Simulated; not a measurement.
# Timings for CHClGe2: r²SCAN, CCSD(T) and more

CHClGe2 has 5 atoms, and is taken here as neutral and with spin multiplicity 1. A run at the CCSD(T)/def2-SVP level (101 basis functions) needed 6.3 s, on 2 threads of an Intel Xeon 6975P-C (Granite Rapids). Every run below took under ten seconds.

Neighbour distances: Ge–Cl 2.54 to 2.55 Å, Ge–C 1.87 Å, C–H 1.09 Å. Single points, computed with an electronic-structure code. Hardware for each run: 2 threads of an Intel Xeon 6975P-C (Granite Rapids).
- PBE0 (def2-TZVPD, 200 functions; also forces): 5.1 s; energy −4652.22441 hartree, HOMO–LUMO gap 3.80 eV, dipole 2.06 D
- MP2 (def2-TZVPP, 183 functions; 24 frozen orbitals): 4.8 s; energy −4649.51100 hartree, correlation energy −0.80301 hartree
- CCSD(T) (def2-SVP, 101 functions; 24 frozen orbitals): 6.3 s; energy −4648.69571 hartree, correlation energy −0.71655 hartree

No ratio to PBE0/def2-TZVPD is drawn for MP2/def2-TZVPP or CCSD(T)/def2-SVP, since the runs differ in settings.

Another geometry was used too. Neighbour distances: Ge–Cl 2.44 Å, Ge–C 1.88 Å, C–H 1.08 Å. Single point, computed with an electronic-structure code. Settings: def2-SVP (101 functions); no search from other starts. r²SCAN-D4 took 0.97 s on 2 threads of an Intel Xeon 6975P-C (Granite Rapids). Result: energy −4652.15890 hartree, HOMO–LUMO gap 2.17 eV.

The CCSD(T)/def2-SVP run was launched with `dft run input.yaml --threads 2 --pin off --max-ram 4350MiB --events-out events.jsonl --progress --plain --runs-dir runs`.

Each time is the wall time of a single run on a shared host, where other jobs can slow it. The program was a development build of December 2026, and later builds may differ in speed. Unless noted, its times include a search for a lower state from other starts. The results hold for the settings shown, and need not be converged.
